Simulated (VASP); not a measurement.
# The cost of calculations on BaGa2Al2

The system is a crystal of composition BaGa2Al2. A run at the r²SCAN level (5 atoms, 7×7×7 k mesh) finished in 13 min in VASP, with 1 MPI rank on an Intel Xeon 6975P-C (Granite Rapids).

Cell: 5 atoms, space group I4/mmm, edges of 6.407 Å, angles of 138.9°, 138.9° and 59.6°, 22.54 Å³ per atom. Single points with forces and stress, computed with VASP 6.6.1. Settings: no spin polarisation. Each one ran with 1 MPI rank on an Intel Xeon 6975P-C (Granite Rapids).
- LDA (plane waves to 500 eV with PAW (Al, Ba_sv, Ga_d); 4×4×4 shifted mesh): 25 s; pressure −3.0 GPa, largest force 0.021 eV/Å
- r²SCAN (plane waves to 520 eV with PAW (Al, Ba_sv, Ga_d); 7×7×7 mesh; also fields on a grid): 13 min; no gap, pressure 0.0 GPa, largest force 0.015 eV/Å

No cost ratio is given, since the runs differ in settings. The time of r²SCAN includes a first step with PBE, which took 2.4 min.

Each step of the r²SCAN run was launched with `mpirun -np 1 vasp_std > vasp.out`.

Times are wall-clock times, each measured once on a host shared with other jobs, which makes it rough. Results belong to these settings; their convergence is not shown here.
